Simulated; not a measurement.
# Mg2FeH6 at 3 levels of theory: results, times and hardware

The system is a crystal of composition Mg2FeH6. A relaxation of cell and atoms at the r²SCAN level (9 atoms, 8×8×8 k mesh) needed 48 s, on 2 threads of an Intel Xeon at 2.5 GHz (Skylake/Cascade Lake).

Starting cell: 9 atoms, space group Fm-3m, edges of 4.547 Å, angles of 60°, 7.38 Å³ per atom. Relaxations of cell and atoms, computed with an electronic-structure code. Settings: an 8×8×8 k mesh; no spin polarisation. Hardware for each run: 2 threads of an Intel Xeon at 2.5 GHz (Skylake/Cascade Lake).
- LDA (plane waves to 420 eV with PAW): 26 s; relaxed volume 6.88 Å³/atom, gap 1.79 eV
- PBEsol (plane waves to 420 eV with PAW): 28 s; relaxed volume 7.09 Å³/atom, gap 1.80 eV
- r²SCAN (plane waves to 500 eV with PAW): 48 s; relaxed volume 7.14 Å³/atom, gap 2.48 eV

No ratio to LDA is drawn for r²SCAN, since the runs differ in settings.

The r²SCAN run was launched with `dft run input.yaml --threads 2 --pin off --max-ram 5120MiB --backend cpu --events-out ev --progress --plain --runs-dir out`.

Each time is the wall time of a single run on a host shared with other jobs, which makes it rough. The times of the program are those of a development build of December 2026. Gaps are read on the k mesh, which can miss the band edges. The results hold for the settings shown, and need not be converged.
